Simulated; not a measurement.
# BSi2H3F at 2 levels of theory: results, times and hardware

BSi2H3F (SMILES [BH3-][Si+]=[Si]F) has 7 atoms, and is taken here as neutral and with spin multiplicity 2. A run at the r²SCAN-D4/def2-SVP level (79 basis functions) took 8.1 s, on 1 thread of an Arm Neoverse N1.

Neighbour distances: Si–Si 2.25 Å, Si–F 1.70 Å, B–Si 1.97 Å, B–H 1.20 to 1.21 Å. Single points, run with an electronic-structure code. Settings: unrestricted. Hardware for each run: 1 thread of an Arm Neoverse N1.
- r²SCAN-D4 (def2-SVP, 79 functions; no search from other starts): 8.1 s; energy −704.98876 hartree
- HF (STO-3G, 31 functions): 1.5 s; energy −695.22603 hartree

No ratio is drawn from the two times, since the runs differ in settings.

The r²SCAN-D4/def2-SVP run was launched with `dft run input.yaml --threads 1 --pin off --max-ram 2610MiB --events-out events.jsonl --progress --plain --runs-dir runs`.

Times are wall-clock times, each measured once on a shared host, where other jobs can slow it. The program was a development build of December 2026, and later builds may differ in speed. Unless noted, its times include a search for a lower state from other starts. Results belong to these settings; their convergence is not shown here.
